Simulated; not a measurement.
# The cost of calculations on C6H11N2

C6H11N2 (SMILES CCn1cc[n+](C)c1) has 19 atoms, and is taken here with a charge of +1 and with spin multiplicity 3, which need not be its ground state. A run at the PBE0-D4/def2-TZVP level (314 basis functions) finished in 27 s, on 4 threads of an Arm Neoverse V1.

Neighbour distances: C–N 1.34 to 1.47 Å, C–C 1.37 to 1.52 Å, C–H 1.09 to 1.10 Å. Single points, computed with an electronic-structure code. Settings: def2-TZVP (314 functions); unrestricted; no search from other starts. Each run used 4 threads of an Arm Neoverse V1.
- PBE-D4 (started from an earlier run): 9.0 s; energy −344.06589 hartree
- PBE0-D4: 27 s; energy −344.10202 hartree

No cost ratio is given, since the runs differ in settings.

The PBE0-D4 run was launched with `dft run in.yaml --threads 4 --pin off --events-out ev --progress --plain --max-ram 4787MiB`.

Times are wall-clock times, each measured once on a host shared with other jobs, which makes it rough. The program was a development build of December 2026, and later builds may differ in speed. Results belong to these settings; their convergence is not shown here.
